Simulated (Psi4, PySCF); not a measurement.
# The cost of calculations on BN2H6

BN2H6 (SMILES N[BH2-]N) has 9 atoms, and is taken here with a charge of −1 and with spin multiplicity 1. A run at the CCSD(T)/ANO-RCC-VDZP level (72 basis functions) took 25 s in PySCF, on 1 thread of an Arm Neoverse V1.

Neighbour distances: B–N 1.56 Å, N–H 1.02 Å, B–H 1.26 to 1.29 Å. Single points, computed with PySCF 2.14.0 (with in-house routines). Settings: density fitting. Each run used 1 thread of an Arm Neoverse V1.

| Method | Basis | Energy (hartree) | HOMO–LUMO gap (eV) | Wall time |
| --- | --- | --- | --- | --- |
| OPBE | pcseg-1 (72 functions) | −137.89994 | 4.21 | 2.3 s |
| B97-2 | ma-def2-TZVP (141 functions) | −138.01358 | 3.34 | 2.4 s |
| ωB97X-D3(BJ) | ma-def2-TZVP (141 functions) | −138.13190 | 6.78 | 3.1 s |

No ratio to OPBE/pcseg-1 is drawn for B97-2/ma-def2-TZVP or ωB97X-D3(BJ)/ma-def2-TZVP, since the runs differ in settings. The highest filled level lies above zero in at least one run, where the extra charge is then held only by the finite basis.

Another geometry was used too. Neighbour distances: B–N 1.55 Å, N–H 1.02 Å, B–H 1.22 to 1.29 Å. Single point, run with PySCF 2.14.0. Settings: ANO-RCC-VDZP (72 functions); sfX2C. CCSD(T) (3 frozen orbitals) took 25 s on 1 thread of an Arm Neoverse V1. Result: energy −137.73357 hartree, correlation energy −0.54008 hartree.

The geometry is the same as just above. Single point with forces, computed with Psi4 1.11. Settings: def2-SVPD (108 functions); M06-L. Result: energy −137.89835 hartree, HOMO–LUMO gap 3.87 eV.

The highest filled level lies above zero in at least one run, where the extra charge is then held only by the finite basis.

The CCSD(T)/ANO-RCC-VDZP run was launched with `OMP_NUM_THREADS=1 python calc.py`.

Each time is the wall time of a single run on a host shared with other jobs, which makes it rough. Results belong to these settings; their convergence is not shown here.
